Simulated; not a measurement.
# What r²SCAN and CCSD(T) cost for C3H4ClNO

C3H4ClNO (SMILES C=C(Cl)N=CO) has 10 atoms, and is taken here as neutral and with spin multiplicity 1. A run at the CCSD(T)/def2-SVP level (108 basis functions) finished in 17 s, on 2 threads of an Arm Neoverse V1.

Neighbour distances include: C–Cl 1.84 Å, C–O 1.33 Å, C–N 1.28 to 1.36 Å, C–C 1.34 Å. Single points, run with an electronic-structure code. Each one ran with 2 threads of an Arm Neoverse V1.
- MP2 (def2-TZVPP, 253 functions; 10 frozen orbitals): 9.3 s; energy −705.91788 hartree, correlation energy −1.10659 hartree
- CCSD(T) (def2-SVP, 108 functions; 10 frozen orbitals): 17 s; energy −705.31681 hartree, correlation energy −0.94938 hartree

No ratio is drawn from the two times, since the runs differ in settings.

Another geometry was used too. Neighbour distances include: C–Cl 1.77 Å, C–O 1.32 Å, C–N 1.27 to 1.36 Å, C–C 1.33 Å. Single point, run with an electronic-structure code. Settings: def2-SVP (108 functions); no search from other starts. r²SCAN-D4 took 2.1 s on 2 threads of an Arm Neoverse V1. Result: energy −706.38232 hartree, HOMO–LUMO gap 4.23 eV.

The CCSD(T)/def2-SVP run was launched with `dft run input.yaml --threads 2 --pin off --max-ram 5220MiB --events-out events.jsonl --progress --plain --runs-dir runs`.

Times are wall-clock times, each measured once on a shared host, where other jobs can slow it. The times of the program are those of a development build of December 2026. Unless noted, its times include a search for a lower state from other starts. The results hold for the settings shown, and need not be converged.
